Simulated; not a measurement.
# What HF and r²SCAN cost for C2H3PSn

C2H3PSn has 7 atoms, and is taken here as neutral and with spin multiplicity 1. A run at the r²SCAN-D4/def2-SVP level (87 basis functions) took 2.5 s, on 1 thread of an Arm Neoverse V2. Every run below took under ten seconds.

Neighbour distances include: Sn–P 2.57 Å, Sn–C 2.17 to 2.68 Å, C–P 1.82 Å, C–C 1.35 Å. Single points, computed with an electronic-structure code. Each run used 1 thread of an Arm Neoverse V2.
- r²SCAN-D4 (def2-SVP, 87 functions; no search from other starts; core potential): 2.5 s; energy −633.46162 hartree
- HF (STO-3G, 49 functions): 0.56 s; energy −6376.68990 hartree

No cost ratio is given, since the runs differ in settings.

The r²SCAN-D4/def2-SVP run was launched with `dft run input.yaml --threads 1 --pin off --max-ram 2610MiB --events-out events.jsonl --progress --plain --runs-dir runs`.

Times are wall-clock times, each measured once on a host shared with other jobs, which makes it rough. The program was a development build of December 2026, and later builds may differ in speed. Unless noted, its times include a search for a lower state from other starts. Results belong to these settings; their convergence is not shown here.
